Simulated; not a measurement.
# What HF and r²SCAN cost for SiNHOBrF

SiNHOBrF has 6 atoms, and is taken here as neutral and with spin multiplicity 1. A run at the r²SCAN-D4/def2-SVP level (97 basis functions) needed 1.2 s, on 1 thread of an AMD EPYC 9R45 (Zen 5). Every run below took under ten seconds.

Neighbour distances: Si–Br 2.25 Å, Si–N 1.78 Å, N–O 1.27 Å, N–H 1.03 Å. No bond of normal length joins SiNHOBr and F, which come within 1.61 Å. Single points, run with an electronic-structure code. Each run used 1 thread of an AMD EPYC 9R45 (Zen 5).

| Method | Basis | Energy (hartree) | Wall time | Notes |
| --- | --- | --- | --- | --- |
| r²SCAN-D4 | def2-SVP (97 functions) | −3093.22531 | 1.2 s | no search from other starts |
| HF | STO-3G (43 functions) | −3056.36354 | 0.20 s |  |

No cost ratio is given, since the runs differ in settings.

The r²SCAN-D4/def2-SVP run was launched with `dft run input.yaml --threads 1 --pin off --max-ram 2610MiB --events-out events.jsonl --progress --plain --runs-dir runs`.

Times are wall-clock times, each measured once on a shared host, where other jobs can slow it. The times of the program are those of a development build of December 2026. Unless noted, its times include a search for a lower state from other starts. Results belong to these settings; their convergence is not shown here.
